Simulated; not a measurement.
# C2H3InNa at 3 levels of theory: results, times and hardware

C2H3InNa has 7 atoms, and is taken here as neutral and with spin multiplicity 2. A run at the CCSD(T)/def2-SVP level (84 basis functions) took 27 s, on 2 threads of an Arm Neoverse V1. Every run below took under a minute.

Neighbour distances include: Na–In 3.17 Å, In–C 2.38 Å, Na–C 2.57 to 2.97 Å, C–C 1.36 Å. Single points, computed with an electronic-structure code. Settings: unrestricted; core potential. Each run used 2 threads of an Arm Neoverse V1.

| Method | Basis | Energy (hartree) | Correlation energy (hartree) | Dipole (D) | Wall time | Notes |
| --- | --- | --- | --- | --- | --- | --- |
| PBE0 | def2-TZVPD (192 functions) | −430.23419 | – | 3.99 | 15 s | also forces |
| MP2 | def2-TZVPP (186 functions) | −429.30489 | −0.76394 | – | 27 s | 7 frozen orbitals |
| CCSD(T) | def2-SVP (84 functions) | −428.78750 | −0.39534 | – | 27 s | 7 frozen orbitals |

No ratio to PBE0/def2-TZVPD is drawn for MP2/def2-TZVPP or CCSD(T)/def2-SVP, since the runs differ in settings.

The CCSD(T)/def2-SVP run was launched with `dft run input.yaml --threads 2 --pin off --max-ram 4350MiB --events-out events.jsonl --progress --plain --runs-dir runs`.

Times are wall-clock times, each measured once on a host shared with other jobs, which makes it rough. The program was a development build of December 2026, and later builds may differ in speed. Unless noted, its times include a search for a lower state from other starts. The results hold for the settings shown, and need not be converged.
